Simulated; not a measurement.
# How long does CCSD(T) take for C6H8Cl?

C6H8Cl (SMILES ClCC1C=C[CH+]C1) has 15 atoms, and is taken here with a charge of +1 and with spin multiplicity 1. A run at the CCSD(T)/def2-SVP level (142 basis functions) finished in 26 s, on 4 threads of an Arm Neoverse V1.

Neighbour distances: C–Cl 1.80 Å, C–C 1.39 to 1.54 Å, C–H 1.09 to 1.11 Å. Single points, run with an electronic-structure code. Each one ran with 4 threads of an Arm Neoverse V1.
- MP2 (def2-TZVPP, 340 functions; 11 frozen orbitals): 9.9 s; energy −692.31625 hartree, correlation energy −1.13423 hartree
- CCSD(T) (def2-SVP, 142 functions; 11 frozen orbitals): 26 s; energy −691.78812 hartree, correlation energy −1.01937 hartree

No cost ratio is given, since the runs differ in settings.

Another geometry was used too. Neighbour distances: C–Cl 1.79 Å, C–C 1.38 to 1.55 Å, C–H 1.08 to 1.10 Å. Single point, run with an electronic-structure code. Settings: def2-SVP (142 functions); no search from other starts. r²SCAN-D4 took 2.3 s on 4 threads of an Arm Neoverse V1. Result: energy −692.85390 hartree.

The CCSD(T)/def2-SVP run was launched with `dft run input.yaml --threads 4 --pin off --max-ram 7830MiB --events-out events.jsonl --progress --plain --runs-dir runs`.

Each time is the wall time of a single run on a shared host, where other jobs can slow it. The program was a development build of December 2026, and later builds may differ in speed. Unless noted, its times include a search for a lower state from other starts. The results hold for the settings shown, and need not be converged.
